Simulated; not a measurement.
# What RPBE and CCSD(T) cost for CNPSe

CNPSe has 4 atoms, and is taken here as neutral and with spin multiplicity 1. A run at the CCSD(T)/aug-pcseg-1 level (109 basis functions) took 49 s, on 1 thread of an Intel Xeon at 2.5 GHz (Skylake/Cascade Lake). Every run below took under a minute.

Neighbour distances: C–Se 1.69 Å, P–N 1.48 Å, C–P 1.84 Å. Single points, computed with an electronic-structure code. Settings: aug-pcseg-1 (109 functions). Hardware for each run: 1 thread of an Intel Xeon at 2.5 GHz (Skylake/Cascade Lake).

| Method | Energy (hartree) | Correlation energy (hartree) | Wall time | Notes |
| --- | --- | --- | --- | --- |
| RPBE-D3(BJ) | −2835.20300 | – | 8.4 s |  |
| B97M-V | −2834.73971 | – | 20 s |  |
| HF | −2832.33391 | – | 13 s |  |
| B3LYP | −2835.35780 | – | 8.4 s |  |
| r²SCAN0-D3(BJ) | −2835.15224 | – | 11 s |  |
| ωB97X | −2835.27348 | – | 18 s |  |
| MP2 | −2832.90782 | −0.57391 | 26 s | 16 frozen orbitals |
| RPA@PBE | −2833.16027 | −0.88262 | 21 s | 16 frozen orbitals |
| CCSD(T) | −2832.95527 | −0.62137 | 49 s | 16 frozen orbitals |

On like hardware and at like settings, B3LYP took about 0.67 times as long as HF. A ratio under one can come from fewer iterations or a quieter host. No ratio to HF is drawn for MP2, RPA@PBE or CCSD(T), because of different settings or searches for a lower state. MP2 gives 92 % of the correlation energy of CCSD(T).

The CCSD(T) run was launched with `dft run input.yaml --threads 1 --pin off --max-ram 2610MiB --events-out events.jsonl --progress --plain --runs-dir runs`.

Times are wall-clock times, each measured once on a shared host, where other jobs can slow it. The program was a development build of December 2026, and later builds may differ in speed. Unless noted, its times include a search for a lower state from other starts. The results hold for the settings shown, and need not be converged.
